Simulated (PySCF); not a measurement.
What KT3 and PBE0 cost for C4H11NSi2

C4H11NSi2 (SMILES C=CC1C[SiH2]N[SiH2]1) has 18 atoms, and is taken here as neutral and with spin multiplicity 1. An NMR calculation at the PBE0/pcSseg-1 level (188 basis functions) needed 35 s in PySCF, on 1 thread of an AMD EPYC 7B13 (Zen 3).

Neighbour distances include: Si–N 1.73 to 1.74 Å, Si–C 1.90 to 1.92 Å, C–C 1.32 to 1.54 Å, Si–H 1.46 to 1.47 Å. NMR calculations with field gradients, run with PySCF 2.14.0 (with in-house routines). Settings: density fitting. Each one ran with 1 thread of an AMD EPYC 7B13 (Zen 3).

Method  Basis                         Mean C shielding (ppm)  Mean H shielding (ppm)  HOMO–LUMO gap (eV)  Wall time  Notes
KT3     ANO-RCC-VDZP (161 functions)  115.0                   28.11                   5.25                2.1 min
PBE0    pcSseg-1 (188 functions)      106.8                   28.05                   7.42                35 s       also fields on a grid

No ratio is drawn from the two times, since the runs differ in settings.

Each time is the wall time of a single run on a host shared with other jobs, which makes it rough. Results belong to these settings; their convergence is not shown here.
